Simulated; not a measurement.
# How long does r²SCAN take for CH6LiSbSi?

CH6LiSbSi has 10 atoms, and is taken here as neutral and with spin multiplicity 1. A run at the r²SCAN-D4/def2-SVP level (97 basis functions) needed 2.0 s, on 2 threads of an Arm Neoverse V2. Every run below took under ten seconds.

Neighbour distances include: Si–Sb 2.39 Å, C–Sb 2.17 Å, Li–Sb 2.77 Å, Li–Si 2.84 Å. Single points, computed with an electronic-structure code. Each run used 2 threads of an Arm Neoverse V2.

| Method | Basis | Energy (hartree) | Wall time | Notes |
| --- | --- | --- | --- | --- |
| r²SCAN-D4 | def2-SVP (97 functions) | −578.80242 | 2.0 s | no search from other starts; core potential |
| HF | STO-3G (52 functions) | −6585.16307 | 0.34 s |  |

No cost ratio is given, since the runs differ in settings.

The r²SCAN-D4/def2-SVP run was launched with `dft run input.yaml --threads 2 --pin off --max-ram 4350MiB --events-out events.jsonl --progress --plain --runs-dir runs`.

Each time is the wall time of a single run on a shared host, where other jobs can slow it. The times of the program are those of a development build of December 2026. Unless noted, its times include a search for a lower state from other starts. Results belong to these settings; their convergence is not shown here.
